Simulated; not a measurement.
# Timings for BSnHF: HF and r²SCAN

BSnHF (SMILES F[B]=[SnH]) has 4 atoms, and is taken here as neutral and with spin multiplicity 2. A run at the r²SCAN-D4/def2-SVP level (59 basis functions) took 2.2 s, on 1 thread of an Intel Xeon Platinum 8259CL (Cascade Lake). Every run below took under ten seconds.

Neighbour distances: B–Sn 2.19 Å, B–F 1.28 Å, Sn–H 1.77 Å. Single points, run with an electronic-structure code. Settings: unrestricted. Each run used 1 thread of an Intel Xeon Platinum 8259CL (Cascade Lake).
- r²SCAN-D4 (def2-SVP, 59 functions; no search from other starts; core potential): 2.2 s; energy −339.48623 hartree
- HF (STO-3G, 38 functions): 1.9 s; energy −6086.21278 hartree

No cost ratio is given, since the runs differ in settings.

The r²SCAN-D4/def2-SVP run was launched with `dft run input.yaml --threads 1 --pin off --max-ram 2610MiB --events-out events.jsonl --progress --plain --runs-dir runs`.

Each time is the wall time of a single run on a host shared with other jobs, which makes it rough. The program was a development build of December 2026, and later builds may differ in speed. Unless noted, its times include a search for a lower state from other starts. Results belong to these settings; their convergence is not shown here.
